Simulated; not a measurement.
# How long does r²SCAN take for GeSiHClF?

GeSiHClF (SMILES [F][Ge]1[SiH][Cl]->1) has 5 atoms, and is taken here as neutral and with spin multiplicity 2. A run at the r²SCAN-D4/def2-SVP level (87 basis functions) finished in 4.8 s, on 1 thread of an Intel Xeon Platinum 8259CL (Cascade Lake).

Neighbour distances include: Ge–Cl 2.43 Å, Ge–Si 2.50 Å, Ge–F 1.84 Å, Si–Cl 2.39 Å. Single points, run with an electronic-structure code. Settings: unrestricted. Each run used 1 thread of an Intel Xeon Platinum 8259CL (Cascade Lake).
- r²SCAN-D4 (def2-SVP, 87 functions; no search from other starts): 4.8 s; energy −2926.48240 hartree
- HF (STO-3G, 42 functions): 0.91 s; energy −2890.53456 hartree

No ratio is drawn from the two times, since the runs differ in settings.

The r²SCAN-D4/def2-SVP run was launched with `dft run input.yaml --threads 1 --pin off --max-ram 2610MiB --events-out events.jsonl --progress --plain --runs-dir runs`.

Times are wall-clock times, each measured once on a shared host, where other jobs can slow it. The times of the program are those of a development build of December 2026. Unless noted, its times include a search for a lower state from other starts. The results hold for the settings shown, and need not be converged.
